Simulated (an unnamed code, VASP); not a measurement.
# How long does B3LYP take for GdO?

The system is a crystal of composition GdO. A run at the B3LYP level (2 atoms, 5×5×5 k mesh) needed 60 s in the unnamed code, on 2 threads of an Intel Xeon Platinum 8259CL (Cascade Lake).

Cell: 2 atoms, space group F-43m, edges of 3.818 Å, angles of 60°, 19.68 Å³ per atom. Single points with forces and stress, run with the unnamed code. Settings: spin-polarised.

| Method | Basis | k mesh | Gap (eV) | Pressure (GPa) | Net moment (μB) | Wall time | Hardware | Notes |
| --- | --- | --- | --- | --- | --- | --- | --- | --- |
| PBE | PAW, 420 eV | 5×5×5 | none | −0.7 | 7.56 | 2.1 s | 2 threads, Intel Xeon Platinum 8375C (Ice Lake) |  |
| r²SCAN | PAW, 500 eV | 9×9×9 | none | −2.3 | 7.94 | 12 s | 2 threads, Arm Neoverse V1 |  |
| HF | PAW, 420 eV | 5×5×5 | 6.14 | 4.5 | 8.00 | 39 s | 1 × NVIDIA H100 + 2 threads, AMD EPYC 7R13 (Zen 3) |  |
| B3LYP | PAW, 420 eV | 5×5×5 | none | 0.1 | 6.02 | 60 s | 2 threads, Intel Xeon Platinum 8259CL (Cascade Lake) |  |
| HSE06 | PAW, 420 eV | 5×5×5 | none | −2.2 | 7.98 | 1.9 min | 1 × NVIDIA H100 + 2 threads, AMD EPYC 7R13 (Zen 3) | also bands on a path |
| PBE0 | PAW, 420 eV | 5×5×5 | none | −2.2 | 7.98 | 39 s | 2 threads, Intel Xeon Platinum 8375C (Ice Lake) |  |
| PBE0 | PAW, 420 eV | 6×6×6 | none | −2.1 | 7.99 | 41 s | 1 × NVIDIA H100 + 2 threads, AMD EPYC 7R13 (Zen 3) |  |

No ratio to PBE is drawn for the higher levels, because of different hardware or settings or possibly different states.

The cell is the same as above. Single points with populations, run with VASP 6.6.1. Settings: spin-polarised.

| Method | Basis | k mesh | Gap (eV) | Pressure (GPa) | Net moment (μB) |
| --- | --- | --- | --- | --- | --- |
| PBE | PAW (Gd, O), 600 eV | 6×6×6 | none | −0.6 | 7.57 |
| r²SCAN | PAW (Gd, O), 520 eV | 9×9×9 | none | −2.4 | 7.94 |
| HF | PAW (Gd, O), 520 eV | 5×5×5 | 6.16 | 4.6 | 8.00 |
| PBE0 | PAW (Gd, O), 520 eV | 6×6×6 | none | −2.1 | 7.99 |

The starting cell is the same as above. Relaxations of cell and atoms, run with the unnamed code. Settings: plane waves to 420 eV with PAW; spin-polarised.

| Method | k mesh | Relaxed volume (Å³/atom) | Gap (eV) | Net moment (μB) | Wall time | Hardware |
| --- | --- | --- | --- | --- | --- | --- |
| PBE-D4 | 9×9×9 | 19.10 | none | 7.54 | 88 s | 2 threads, AMD EPYC (Zen 3) |
| HSE06 | 5×5×5 | 19.26 | none | 7.98 | 3.1 min | 1 × NVIDIA H100 + 2 threads, AMD EPYC 7R13 (Zen 3) |

No ratio is drawn from the two times, since the runs differ in hardware and settings.

The B3LYP run was launched with `dft run input.yaml --threads 2 --pin off --max-ram 5632MiB --backend cpu --events-out ev --progress --plain --runs-dir out`.

Times are wall-clock times, each measured once on a shared host, where other jobs can slow it. Other jobs may have used the GPU too. The unnamed code was a development build of December 2026, and later builds may differ in speed. With spin, its times can include a search for a lower state. Gaps are read on the k mesh, which can miss the band edges. Some runs may not have reached the lowest state. The results hold for the settings shown, and need not be converged.
